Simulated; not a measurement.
# What r²SCAN and CCSD(T) cost for C4H5NOS

C4H5NOS (SMILES CC(=S)OCC#N) has 12 atoms, and is taken here as neutral and with spin multiplicity 1. A run at the CCSD(T)/def2-SVP level (127 basis functions) took 23 s, on 2 threads of an Intel Xeon at 2.7 GHz.

Neighbour distances include: C–S 1.64 Å, C–O 1.34 to 1.42 Å, C–N 1.16 Å, C–C 1.46 to 1.50 Å. Single points, computed with an electronic-structure code. Each one ran with 2 threads of an Intel Xeon at 2.7 GHz.

| Method | Basis | Energy (hartree) | Correlation energy (hartree) | Wall time | Notes |
| --- | --- | --- | --- | --- | --- |
| MP2 | def2-TZVPP (298 functions) | −682.55282 | −1.23562 | 12 s | 11 frozen orbitals |
| CCSD(T) | def2-SVP (127 functions) | −681.93314 | −1.08227 | 23 s | 11 frozen orbitals |

No cost ratio is given, since the runs differ in settings.

Another geometry was used too. Neighbour distances include: C–S 1.63 Å, C–O 1.33 to 1.42 Å, C–N 1.14 Å, C–C 1.45 to 1.49 Å. Single point, computed with an electronic-structure code. Settings: def2-SVP (127 functions); no search from other starts. r²SCAN-D4 took 3.3 s on 2 threads of an Intel Xeon at 2.7 GHz. Result: energy −683.04097 hartree.

The CCSD(T)/def2-SVP run was launched with `dft run input.yaml --threads 2 --pin off --max-ram 4350MiB --events-out events.jsonl --progress --plain --runs-dir runs`.

Times are wall-clock times, each measured once on a host shared with other jobs, which makes it rough. The program was a development build of December 2026, and later builds may differ in speed. Unless noted, its times include a search for a lower state from other starts. Results belong to these settings; their convergence is not shown here.
